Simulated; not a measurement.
C4H8O4Si: results and run times by method

C4H8O4Si has 17 atoms, and is taken here with a charge of −1 and with spin multiplicity 2. A run at the PBE0-D4/def2-SVP level (170 basis functions) finished in 9.5 s, on 4 threads of an Intel Xeon at 2.5 GHz.

Neighbour distances include: Si–O 1.72 Å, C–O 1.21 to 1.35 Å, C–C 1.50 Å, Si–H 1.48 Å. Single points, computed with an electronic-structure code. Settings: def2-SVP (170 functions); unrestricted; no search from other starts. Each run used 4 threads of an Intel Xeon at 2.5 GHz.

Method   Energy (hartree)  Wall time  Notes
PBE-D4   −746.61768        6.0 s      started from an earlier run
HF       −744.09643        9.0 s      started from an earlier run
PBE0-D4  −746.64515        9.5 s

No ratio to PBE-D4 is drawn for PBE0-D4, since the runs differ in settings. The highest filled level lies above zero in at least one run, where the extra charge is then held only by the finite basis.

The PBE0-D4 run was launched with:
    dft run in.yaml --threads 4 --pin off --events-out ev --progress --plain --max-ram 4787MiB

Times are wall-clock times, each measured once on a shared host, where other jobs can slow it. The times of the program are those of a development build of December 2026. The results hold for the settings shown, and need not be converged.
